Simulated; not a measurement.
# The cost of calculations on WMo

The system is a crystal of composition WMo. A relaxation of cell and atoms at the r²SCAN level (4 atoms, 6×6×6 k mesh) took 57 s, on 1 thread of an Arm Neoverse N1. Every run below took under a minute.

Starting cell: 4 atoms, space group Fd-3m, edges of 4.530 Å, angles of 60°, 16.43 Å³ per atom. Relaxations of cell and atoms, computed with an electronic-structure code. Settings: a 6×6×6 k mesh; no spin polarisation.

| Method | Basis | Relaxed volume (Å³/atom) | Gap (eV) | Wall time | Hardware |
| --- | --- | --- | --- | --- | --- |
| PBE | PAW, 420 eV | 15.99 | none | 5.9 s | 1 thread, Intel Xeon 6975P-C (Granite Rapids) |
| r²SCAN | PAW, 500 eV | 15.79 | none | 57 s | 1 thread, Arm Neoverse N1 |

No ratio is drawn from the two times, since the runs differ in hardware and settings.

The r²SCAN run was launched with `dft run input.yaml --threads 1 --pin off --max-ram 3072MiB --backend cpu --events-out ev --progress --plain --runs-dir out`.

Times are wall-clock times, each measured once on a host shared with other jobs, which makes it rough. The times of the program are those of a development build of December 2026. The results hold for the settings shown, and need not be converged.
